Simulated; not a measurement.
How long does r²SCAN take for Si2PH5?

Si2PH5 (SMILES [SiH3][SiH+][PH]) has 8 atoms, and is taken here with a charge of +1 and with spin multiplicity 2. A run at the r²SCAN-D4/def2-SVP level (79 basis functions) finished in 4.8 s, on 1 thread of an Arm Neoverse V2.

Neighbour distances: Si–P 2.18 Å, Si–Si 2.39 Å, P–H 1.41 Å, Si–H 1.46 to 1.47 Å. Single points, computed with an electronic-structure code. Settings: unrestricted. Each one ran with 1 thread of an Arm Neoverse V2.

Method     Basis                    Energy (hartree)  Wall time  Notes
r²SCAN-D4  def2-SVP (79 functions)  −922.61639        4.8 s      no search from other starts
HF         STO-3G (32 functions)    −910.83189        0.26 s

No ratio is drawn from the two times, since the runs differ in settings.

The r²SCAN-D4/def2-SVP run was launched with:
    dft run input.yaml --threads 1 --pin off --max-ram 2610MiB --events-out events.jsonl --progress --plain --runs-dir runs

Times are wall-clock times, each measured once on a shared host, where other jobs can slow it. The times of the program are those of a development build of December 2026. Unless noted, its times include a search for a lower state from other starts. Results belong to these settings; their convergence is not shown here.
